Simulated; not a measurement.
# Timings for LiAu: PBE and r²SCAN

The system is a crystal of composition LiAu. A relaxation of cell and atoms at the r²SCAN level (2 atoms, 6×6×6 k mesh) needed 14 s, on 2 threads of an Intel Xeon Platinum 8259CL (Cascade Lake). Every run below took under a minute.

Starting cell: 2 atoms, space group F-43m, edges of 4.424 Å, angles of 60°, 30.62 Å³ per atom. Relaxation of cell and atoms, run with an electronic-structure code. Settings: plane waves to 500 eV with PAW; a 6×6×6 k mesh; no spin polarisation. r²SCAN took 14 s on 2 threads of an Intel Xeon Platinum 8259CL (Cascade Lake). Result: relaxed volume 24.89 Å³/atom, gap 1.52 eV.

Starting cell: 2 atoms, space group F-43m, edges of 4.182 Å, angles of 60°, 25.85 Å³ per atom. Relaxation of cell and atoms, computed with an electronic-structure code. Settings: plane waves to 420 eV with PAW; an 8×8×8 k mesh; no spin polarisation. PBE took 6.7 s on 1 thread of an Intel Xeon Platinum 8488C (Sapphire Rapids). Result: relaxed volume 25.92 Å³/atom, gap 1.39 eV.

The r²SCAN run was launched with `dft run input.yaml --threads 2 --pin off --max-ram 5120MiB --backend cpu --events-out ev --progress --plain --runs-dir out`.

Each time is the wall time of a single run on a shared host, where other jobs can slow it. The times of the program are those of a development build of December 2026. Gaps are read on the k mesh, which can miss the band edges. Results belong to these settings; their convergence is not shown here.
